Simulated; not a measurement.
# The cost of calculations on C3H7FOSi

C3H7FOSi (SMILES CC(C)O[Si]F) has 13 atoms, and is taken here as neutral and with spin multiplicity 1. A run at the CCSD(T)/def2-TZVPP level (295 basis functions) took 9.5 min, on 4 threads of an Intel Xeon at 2.5 GHz. Every run below took under ten minutes.

Neighbour distances include: Si–F 1.62 Å, Si–O 1.63 Å, C–O 1.43 Å, C–C 1.51 Å. Single points, computed with an electronic-structure code. Each one ran with 4 threads of an Intel Xeon at 2.5 GHz.

| Method | Basis | Energy (hartree) | Correlation energy (hartree) | HOMO–LUMO gap (eV) | Dipole (D) | Wall time | Notes |
| --- | --- | --- | --- | --- | --- | --- | --- |
| LDA | def2-TZVPP (295 functions) | −579.86727 | – | 4.09 | – | 4.2 s |  |
| BLYP-D4 | def2-TZVPP (295 functions) | −583.24825 | – | 4.16 | – | 6.0 s |  |
| B97M-V | def2-TZVPP (295 functions) | −583.18073 | – | 4.56 | – | 19 s |  |
| r²SCAN-D4 | def2-TZVPP (295 functions) | −583.13092 | – | 4.46 | 1.91 | 12 s | also forces |
| HSE06-D4 | def2-TZVPP (295 functions) | −582.84957 | – | 5.33 | – | 11 s |  |
| LC-ωPBE | def2-TZVPP (295 functions) | −583.03971 | – | 10.97 | – | 7.5 s |  |
| PBE0-D4 | def2-TZVPP (295 functions) | −582.87138 | – | 6.12 | – | 8.5 s |  |
| B2PLYP | def2-TZVPP (295 functions) | −582.97995 | – | – | – | 19 s | 10 frozen orbitals |
| MP2 | def2-QZVPP (565 functions) | −582.34941 | −1.19198 | – | – | 83 s | 10 frozen orbitals |
| RPA@PBE | def2-TZVPP (295 functions) | −582.84905 | −1.78582 | – | – | 18 s | 10 frozen orbitals |
| CCSD(T) | def2-TZVPP (295 functions) | −582.32769 | −1.19356 | – | – | 9.5 min | 10 frozen orbitals |

On like hardware and at like settings, B2PLYP/def2-TZVPP took about 4.5 times as long as LDA/def2-TZVPP, RPA@PBE/def2-TZVPP about 4.2 times and CCSD(T)/def2-TZVPP about 140 times. No ratio to LDA/def2-TZVPP is drawn for r²SCAN-D4/def2-TZVPP or MP2/def2-QZVPP, since the runs differ in settings.

The CCSD(T)/def2-TZVPP run was launched with `dft run in.yaml --threads 4 --pin off --events-out ev --progress --plain --max-ram 11315MiB`.

Times are wall-clock times, each measured once on a host shared with other jobs, which makes it rough. The times of the program are those of a development build of December 2026. Unless noted, its times include a search for a lower state from other starts. The results hold for the settings shown, and need not be converged.
